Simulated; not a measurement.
# RuCl: results and run times by method

RuCl has 2 atoms, and is taken here with a charge of +1 and with spin multiplicity 7, which need not be its ground state. A run at the CCSDT(Q)/def2-SVP level (49 basis functions) took 49 s, on 1 thread of an Arm Neoverse V2. Every run below took under a minute.

Neighbour distances: Ru–Cl 2.28 Å. Single points, computed with an electronic-structure code. Settings: unrestricted; core potential.

| Method | Basis | Energy (hartree) | Correlation energy (hartree) | Wall time | Hardware | Notes |
| --- | --- | --- | --- | --- | --- | --- |
| LDA | def2-SVP (49 functions) | −552.83130 | – | 2.0 s | 1 thread, Arm Neoverse V2 |  |
| PBE | def2-SVP (49 functions) | −554.34879 | – | 4.0 s | 1 thread, Arm Neoverse V2 |  |
| B97M-V | def2-SVP (49 functions) | −554.40219 | – | 8.0 s | 1 thread, Arm Neoverse V2 |  |
| r²SCAN | def2-SVP (49 functions) | −554.54052 | – | 3.3 s | 1 thread, Arm Neoverse V2 |  |
| HF | def2-SVP (49 functions) | −553.16071 | – | 2.1 s | 1 thread, Arm Neoverse V2 |  |
| B3LYP | def2-SVP (49 functions) | −554.55246 | – | 2.1 s | 1 thread, Arm Neoverse V2 |  |
| PBE0 | def2-SVP (49 functions) | −554.35038 | – | 2.1 s | 1 thread, Arm Neoverse V2 |  |
| ωB97M-V | def2-SVP (49 functions) | −554.38850 | – | 14 s | 1 thread, Arm Neoverse V2 |  |
| B2PLYP | def2-SVP (49 functions) | −554.16345 | – | 7.5 s | 1 thread, Arm Neoverse V2 | 9 frozen orbitals |
| MP2 | def2-SVP (49 functions) | −553.39246 | −0.23175 | 3.0 s | 1 thread, Arm Neoverse V2 | 9 frozen orbitals |
| RPA@PBE | def2-SVP (49 functions) | −553.55023 | −0.44447 | 7.5 s | 1 thread, Arm Neoverse V2 | 9 frozen orbitals |
| CCSD(T) | def2-SVP (49 functions) | −553.42965 | −0.26894 | 16 s | 1 thread, Arm Neoverse V2 | 9 frozen orbitals |
| CCSD(T) | def2-TZVPP (98 functions) | −553.72481 | −0.37818 | 29 s | 1 × NVIDIA H100 + 2 threads, AMD EPYC 7R13 (Zen 3) | 9 frozen orbitals |
| CCSDT(Q) | def2-SVP (49 functions) | −553.43379 | −0.27307 | 49 s | 1 thread, Arm Neoverse V2 | 9 frozen orbitals |

No ratio to PBE/def2-SVP is drawn for the higher levels, because of different hardware or settings or searches for a lower state. CCSDT(Q)/def2-SVP lies 4.14 millihartree below CCSD(T)/def2-SVP. The T1 diagnostic reaches 0.066, so coupled cluster is less dependable here than usual. A busy host probably lengthened the run of CCSD(T)/def2-TZVPP.

The CCSDT(Q)/def2-SVP run was launched with `dft run in.yaml --threads 1 --pin off --events-out ev --progress --plain --max-ram 2393MiB`.

Times are wall-clock times, each measured once on a host shared with other jobs, which makes it rough. Other jobs may have used the GPU too. The times of the program are those of a development build of December 2026. Unless noted, its times include a search for a lower state from other starts. The results hold for the settings shown, and need not be converged.
